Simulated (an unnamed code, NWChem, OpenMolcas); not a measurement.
The cost of calculations on CH6AlOSi

CH6AlOSi (SMILES [CH3][Al][O][SiH3]) has 10 atoms, and is taken here as neutral and with spin multiplicity 4, which need not be its ground state. A run at the CCSD(T)/def2-SVP level (94 basis functions) finished in 96 s in the unnamed code, on 1 thread of an Arm Neoverse V2.

Neighbour distances include: Si–O 1.62 Å, Al–O 1.70 Å, Al–C 1.97 Å, Si–H 1.49 Å. Single points, computed with the unnamed code. Settings: def2-SVP (94 functions); unrestricted. Hardware for each run: 1 thread of an Arm Neoverse V2.

Method     Energy (hartree)  Correlation energy (hartree)  Wall time  Notes
PBE        −648.01047        –                             38 s
revPBE     −648.29285        –                             50 s
r²SCAN     −648.33268        –                             74 s
HF         −646.70219        –                             14 s
B3LYP      −648.48132        –                             46 s
CAM-B3LYP  −648.38616        –                             29 s
ωB97M-V    −648.31776        –                             3.7 min
B2PLYP     −648.06444        –                             20 s       12 frozen orbitals
MP2        −647.14327        −0.44108                      14 s       12 frozen orbitals
RPA@PBE    −647.46599        −0.85466                      53 s       12 frozen orbitals
CCSD(T)    −647.20333        −0.50114                      96 s       12 frozen orbitals

No ratio to PBE is drawn for the higher levels, because of different settings or searches for a lower state. MP2 gives 88 % of the correlation energy of CCSD(T).

The geometry is the same as above. Single points, computed with OpenMolcas 26.06. Settings: def2-SVP (94 functions). Each run used 1 thread of an AMD EPYC 7R43 (Zen 3).

Method   Energy (hartree)  Dipole (D)  Notes
PBE      −648.01047        2.58        unrestricted
r²SCAN   −648.33270        2.42        unrestricted
HF       −646.70219        5.21        unrestricted
PBE0     −648.06688        2.95        unrestricted
CCSD(T)  −647.20327        –           12 frozen orbitals; restricted open-shell

The geometry is the same as above. Single points, computed with NWChem 7.3.0. Settings: def2-SVP (94 functions); unrestricted. Each run used 1 thread of an Intel Xeon 6975P-C (Granite Rapids).

Method  Energy (hartree)  Correlation energy (hartree)  Dipole (D)  Notes
SVWN5   −645.28455        –                             2.50
HF      −646.67041        –                             –
M06-2X  −648.34185        –                             4.87
MP2     −647.09395        −0.42354                      –           12 frozen orbitals

With matching settings and hardware, M06-2X took about as long as SVWN5. No ratio to SVWN5 is drawn for MP2, since the runs differ in settings.

The CCSD(T) (unnamed code) run was launched with:
    dft run input.yaml --threads 1 --pin off --max-ram 3480MiB --events-out events.jsonl --progress --plain --runs-dir runs

Times are wall-clock times, each measured once on a shared host, where other jobs can slow it. The times of the unnamed code are those of a development build of December 2026. Unless noted, its times include a search for a lower state from other starts. The results hold for the settings shown, and need not be converged.
